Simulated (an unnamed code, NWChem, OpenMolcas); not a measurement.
# InNH2F2: results and run times by method

InNH2F2 has 6 atoms, and is taken here with a charge of −1 and with spin multiplicity 2. A run at the CCSD(T)/def2-SVP level (78 basis functions) took 27 s in the unnamed code, on 1 thread of an Arm Neoverse V2.

Neighbour distances: In–F 2.03 Å, In–N 2.18 Å, N–H 1.03 Å. Single points, computed with the unnamed code. Settings: def2-SVP (78 functions); unrestricted; core potential. Each one ran with 1 thread of an Arm Neoverse V2.

| Method | Energy (hartree) | Correlation energy (hartree) | Wall time | Notes |
| --- | --- | --- | --- | --- |
| PBE | −445.41072 | – | 2.5 s |  |
| SVWN5 | −443.62892 | – | 1.2 s |  |
| r²SCAN | −445.62363 | – | 6.0 s |  |
| HF | −443.57085 | – | 1.2 s |  |
| B3LYP | −445.73023 | – | 3.6 s |  |
| PBE0-D4 | −445.41142 | – | 3.6 s |  |
| ωB97M-V | −445.53228 | – | 17 s |  |
| B2PLYP | −445.18483 | – | 4.5 s | 7 frozen orbitals |
| MP2 | −444.20672 | −0.63587 | 1.3 s | 7 frozen orbitals |
| RPA@PBE | −444.48139 | −0.97831 | 3.9 s | 7 frozen orbitals |
| CCSD(T) | −444.23697 | −0.66612 | 27 s | 7 frozen orbitals |

No ratio to PBE is drawn for the higher levels, because of different settings or searches for a lower state. MP2 gives 95 % of the correlation energy of CCSD(T).

Another geometry was used too. Neighbour distances: In–F 1.94 Å, In–N 2.00 Å, N–H 1.01 Å. Single points, computed with OpenMolcas 26.06. Settings: def2-SVPD (114 functions); unrestricted; core potential. Hardware for each run: 1 thread of an Intel Xeon Platinum 8375C (Ice Lake).

| Method | Energy (hartree) |
| --- | --- |
| PBE | −445.43264 |
| r²SCAN | −445.63227 |
| HF | −443.56604 |
| B3LYP | −445.74940 |

The highest filled level lies above zero in at least one run, where the extra charge is then held only by the finite basis.

The geometry is the same as just above. Single points, computed with NWChem 7.3.0. Settings: def2-SVPD (114 functions); unrestricted; core potential. Each run used 1 thread of an Intel Xeon 6975P-C (Granite Rapids).

| Method | Energy (hartree) | Correlation energy (hartree) | Notes |
| --- | --- | --- | --- |
| PBE | −445.43264 | – |  |
| HF | −443.56604 | – |  |
| PBE0 | −445.42253 | – |  |
| MP2 | −444.26326 | −0.69722 | 7 frozen orbitals |

The highest filled level lies above zero in at least one run, where the extra charge is then held only by the finite basis.

The CCSD(T)/def2-SVP run was launched with `dft run run.yaml --threads 1 --pin off --max-ram 3480MiB --events-out events.jsonl --progress --plain --runs-dir runs`.

Each time is the wall time of a single run on a shared host, where other jobs can slow it. The unnamed code was a development build of December 2026, and later builds may differ in speed. Unless noted, its times include a search for a lower state from other starts. The results hold for the settings shown, and need not be converged.
